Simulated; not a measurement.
CAlOTe at 2 levels of theory: results, times and hardware

CAlOTe (SMILES [Te-][Al]1[C][O]1) has 4 atoms, and is taken here with a charge of −1 and with spin multiplicity 3, which need not be its ground state. A run at the r²SCAN-D4/def2-SVPD level (102 basis functions) finished in 5.7 s, on 1 thread of an Arm Neoverse V2. Every run below took under ten seconds.

Neighbour distances: Al–Te 2.43 Å, Al–O 1.84 Å, Al–C 1.91 Å, C–O 1.41 Å. Single points, run with an electronic-structure code. Settings: unrestricted. Each run used 1 thread of an Arm Neoverse V2.

Method     Basis                      Energy (hartree)  Wall time  Notes
r²SCAN-D4  def2-SVPD (102 functions)  −623.66107        5.7 s      no search from other starts; core potential
HF         STO-3G (46 functions)      −6897.23399       1.0 s

No ratio is drawn from the two times, since the runs differ in settings.

The r²SCAN-D4/def2-SVPD run was launched with:
    dft run input.yaml --threads 1 --pin off --max-ram 2610MiB --events-out events.jsonl --progress --plain --runs-dir runs

Each time is the wall time of a single run on a host shared with other jobs, which makes it rough. The program was a development build of December 2026, and later builds may differ in speed. Unless noted, its times include a search for a lower state from other starts. Results belong to these settings; their convergence is not shown here.
